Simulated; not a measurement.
# What PBE and CCSD(T) cost for CH3FO

CH3FO has 6 atoms, and is taken here with a charge of +1 and with spin multiplicity 2. A run at the CCSD(T)/aug-cc-pVDZ level (96 basis functions) took 98 s, on 1 thread of an Arm Neoverse V2. Every run below took under ten minutes.

Neighbour distances: C–F 1.38 Å, C–O 1.37 Å, O–H 0.96 Å, C–H 1.09 to 1.10 Å. Single points, run with an electronic-structure code. Settings: unrestricted.

| Method | Basis | Energy (hartree) | Correlation energy (hartree) | Wall time | Hardware | Notes |
| --- | --- | --- | --- | --- | --- | --- |
| PBE | STO-3G (18 functions) | −211.42489 | – | 3.3 s | 1 thread, Arm Neoverse V1 |  |
| SVWN5 | STO-3G (18 functions) | −210.07866 | – | 2.0 s | 1 thread, Arm Neoverse V1 |  |
| r²SCAN | STO-3G (18 functions) | −211.57422 | – | 8.4 s | 1 thread, Arm Neoverse V1 |  |
| HF | STO-3G (18 functions) | −210.70288 | – | 0.18 s | 1 thread, Arm Neoverse V1 |  |
| B3LYP | STO-3G (18 functions) | −211.62415 | – | 2.6 s | 1 thread, Arm Neoverse V1 |  |
| HSE06 | STO-3G (18 functions) | −211.43865 | – | 3.3 s | 1 thread, Arm Neoverse V1 |  |
| PBE0 | STO-3G (18 functions) | −211.44680 | – | 2.3 s | 1 thread, Arm Neoverse V1 |  |
| B2PLYP | STO-3G (18 functions) | −211.35323 | – | 3.3 s | 1 thread, Arm Neoverse V1 | 3 frozen orbitals |
| MP2 | STO-3G (18 functions) | −210.79844 | −0.09557 | 0.24 s | 1 thread, Arm Neoverse V1 | 3 frozen orbitals |
| RPA@PBE | STO-3G (18 functions) | −210.94915 | −0.32055 | 4.5 s | 1 thread, Arm Neoverse V1 | 3 frozen orbitals |
| CCSD(T) | STO-3G (18 functions) | −210.83656 | −0.13368 | 0.50 s | 1 thread, Arm Neoverse V1 | 3 frozen orbitals |
| CCSD(T) | aug-cc-pVDZ (96 functions) | −214.07846 | −0.54411 | 98 s | 1 thread, Arm Neoverse V2 | 3 frozen orbitals |
| CCSDT | STO-3G (18 functions) | −210.83750 | −0.13462 | 2.4 s | 1 thread, Arm Neoverse V1 | 3 frozen orbitals |
| CCSDT(Q) | STO-3G (18 functions) | −210.83767 | −0.13479 | 3.3 s | 1 thread, Arm Neoverse V1 | 3 frozen orbitals |
| full CI | STO-3G (18 functions) | −210.83755 | – | 5.1 min | 1 thread, Arm Neoverse V1 | 3 frozen orbitals |

No ratio to PBE/STO-3G is drawn for the higher levels, because of different hardware or settings or searches for a lower state. CCSDT(Q)/STO-3G lies 1.11 millihartree below CCSD(T)/STO-3G. The T1 diagnostic reaches 0.051, so coupled cluster is less dependable here than usual.

The CCSD(T)/aug-cc-pVDZ run was launched with `dft run molecule.yaml --threads 1 --pin off --max-ram 2610MiB --events-out events.jsonl --progress --plain --runs-dir runs`.

Each time is the wall time of a single run on a shared host, where other jobs can slow it. The program was a development build of December 2026, and later builds may differ in speed. Unless noted, its times include a search for a lower state from other starts. Results belong to these settings; their convergence is not shown here.
